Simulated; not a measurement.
# CHGaOZn at 2 levels of theory: results, times and hardware

CHGaOZn has 5 atoms, and is taken here as neutral and with spin multiplicity 1. A run at the CCSD(T)/def2-TZVP level (164 basis functions) finished in 81 s, on 2 threads of an AMD EPYC 7R43 (Zen 3). Every run below took under five minutes.

Neighbour distances: Zn–Ga 2.82 Å, Ga–C 2.11 Å, C–O 1.23 Å, C–H 1.12 Å. Single points, run with an electronic-structure code. Hardware for each run: 2 threads of an AMD EPYC 7R43 (Zen 3).

| Method | Basis | Energy (hartree) | Correlation energy (hartree) | HOMO–LUMO gap (eV) | Dipole (D) | Wall time | Notes |
| --- | --- | --- | --- | --- | --- | --- | --- |
| PBE0 | def2-TZVPD (191 functions) | −3817.55531 | – | 3.53 | 2.37 | 6.3 s | also forces |
| CCSD(T) | def2-TZVP (164 functions) | −3815.58266 | −1.22163 | – | – | 81 s | 16 frozen orbitals |

No cost ratio is given, since the runs differ in settings.

The CCSD(T)/def2-TZVP run was launched with `dft run input.yaml --threads 2 --pin off --max-ram 4350MiB --events-out events.jsonl --progress --plain --runs-dir runs`.

Times are wall-clock times, each measured once on a shared host, where other jobs can slow it. The program was a development build of December 2026, and later builds may differ in speed. Unless noted, its times include a search for a lower state from other starts. Results belong to these settings; their convergence is not shown here.
